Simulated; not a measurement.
GaBSiNH7 at 3 levels of theory: results, times and hardware

GaBSiNH7 has 11 atoms, and is taken here with a charge of +1 and with spin multiplicity 2. A run at the ωB97X/def2-TZVP level (189 basis functions) needed 8.0 s, on 4 threads of an Arm Neoverse V2. Every run below took under a minute.

Neighbour distances include: Ga–B 2.12 Å, B–Si 2.01 Å, B–N 1.39 Å, Ga–H 1.58 to 1.59 Å. Single points, computed with an electronic-structure code. Settings: unrestricted. Each one ran with 4 threads of an Arm Neoverse V2.

Method             Basis                        Energy (hartree)  Wall time  Notes
PBE-D4             cc-pVTZ (235 functions)      −2297.36559       4.9 s
r²SCAN-D3(BJ)-ATM  aug-pcseg-2 (362 functions)  −2297.83877       13 s       also forces
ωB97X              def2-TZVP (189 functions)    −2297.89817       8.0 s      no search from other starts; also forces

No ratio to PBE-D4/cc-pVTZ is drawn for r²SCAN-D3(BJ)-ATM/aug-pcseg-2 or ωB97X/def2-TZVP, since the runs differ in settings.

The ωB97X/def2-TZVP run was launched with:
    dft run in.yaml --threads 4 --pin off --events-out ev --progress --plain --max-ram 10444MiB

Each time is the wall time of a single run on a shared host, where other jobs can slow it. The times of the program are those of a development build of December 2026. Unless noted, its times include a search for a lower state from other starts. The results hold for the settings shown, and need not be converged.
